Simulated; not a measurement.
# How long does CCSD(T) take for C2H6CdO?

C2H6CdO has 10 atoms, and is taken here as neutral and with spin multiplicity 1. A run at the CCSD(T)/def2-SVP level (103 basis functions) finished in 20 s, on 2 threads of an Arm Neoverse V2. Every run below took under a minute.

Neighbour distances include: Cd–O 1.97 Å, C–O 1.39 Å, C–C 1.52 Å, Cd–H 1.64 Å. Single points, run with an electronic-structure code. Settings: core potential. Hardware for each run: 2 threads of an Arm Neoverse V2.
- MP2 (def2-TZVPP, 233 functions; 3 frozen orbitals): 5.4 s; energy −322.31059 hartree, correlation energy −1.31956 hartree
- CCSD(T) (def2-SVP, 103 functions; 3 frozen orbitals): 20 s; energy −321.67495 hartree, correlation energy −0.90156 hartree

No cost ratio is given, since the runs differ in settings.

Another geometry was used too. Neighbour distances include: Cd–O 1.96 Å, C–O 1.38 Å, C–C 1.54 Å, Cd–H 1.62 Å. Single point, run with an electronic-structure code. Settings: def2-SVP (103 functions); no search from other starts; core potential. r²SCAN-D4 took 2.0 s on 2 threads of an Arm Neoverse V2. Result: energy −322.59013 hartree, HOMO–LUMO gap 3.80 eV.

The CCSD(T)/def2-SVP run was launched with `dft run input.yaml --threads 2 --pin off --max-ram 5220MiB --events-out events.jsonl --progress --plain --runs-dir runs`.

Each time is the wall time of a single run on a host shared with other jobs, which makes it rough. The times of the program are those of a development build of December 2026. Unless noted, its times include a search for a lower state from other starts. The results hold for the settings shown, and need not be converged.
